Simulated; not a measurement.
# Timings for GeSbNHCl: HF and r²SCAN

GeSbNHCl (SMILES [Cl][Sb-][N+]#[GeH]) has 5 atoms, and is taken here as neutral and with spin multiplicity 1. A run at the r²SCAN-D4/def2-SVP level (95 basis functions) took 5.1 s, on 1 thread of an AMD EPYC 7R43 (Zen 3).

Neighbour distances: Sb–Cl 2.39 Å, Sb–N 1.83 Å, Ge–N 1.75 Å, Ge–H 1.64 Å. Single points, run with an electronic-structure code. Each one ran with 1 thread of an AMD EPYC 7R43 (Zen 3).
- r²SCAN-D4 (def2-SVP, 95 functions; no search from other starts; core potential): 5.1 s; energy −2832.38008 hartree, HOMO–LUMO gap 2.23 eV
- HF (STO-3G, 60 functions): 1.7 s; energy −8812.01232 hartree

No cost ratio is given, since the runs differ in settings.

The r²SCAN-D4/def2-SVP run was launched with `dft run input.yaml --threads 1 --pin off --max-ram 2610MiB --events-out events.jsonl --progress --plain --runs-dir runs`.

Times are wall-clock times, each measured once on a shared host, where other jobs can slow it. The times of the program are those of a development build of December 2026. Unless noted, its times include a search for a lower state from other starts. Results belong to these settings; their convergence is not shown here.
